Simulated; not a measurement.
# How long does PBE0 take for CH6FInOSi?

CH6FInOSi (SMILES C[SiH](F)[O][InH2]) has 11 atoms, and is taken here as neutral and with spin multiplicity 3, which need not be its ground state. A run at the PBE0/def2-SVPD level (170 basis functions) took 9.0 s, on 2 threads of an Intel Xeon 6975P-C (Granite Rapids). Every run below took under ten seconds.

Neighbour distances include: In–O 2.02 Å, Si–F 1.64 Å, Si–O 1.63 Å, Si–C 1.86 Å. Single point, run with an electronic-structure code. Settings: def2-SVPD (170 functions); unrestricted; core potential. PBE0 took 9.0 s on 2 threads of an Intel Xeon 6975P-C (Granite Rapids). Result: energy −695.74885 hartree.

Neighbour distances include: In–O 2.02 Å, Si–F 1.64 Å, Si–O 1.63 Å, Si–C 1.86 Å. Single point, run with an electronic-structure code. Settings: def2-SVP (116 functions); unrestricted; no search from other starts; core potential. r²SCAN-D4 took 2.5 s on 2 threads of an Intel Xeon 6975P-C (Granite Rapids). Result: energy −696.03235 hartree.

The PBE0/def2-SVPD run was launched with `dft run input.yaml --threads 2 --pin off --max-ram 4350MiB --events-out events.jsonl --progress --plain --runs-dir runs`.

Times are wall-clock times, each measured once on a shared host, where other jobs can slow it. The times of the program are those of a development build of December 2026. Unless noted, its times include a search for a lower state from other starts. The results hold for the settings shown, and need not be converged.
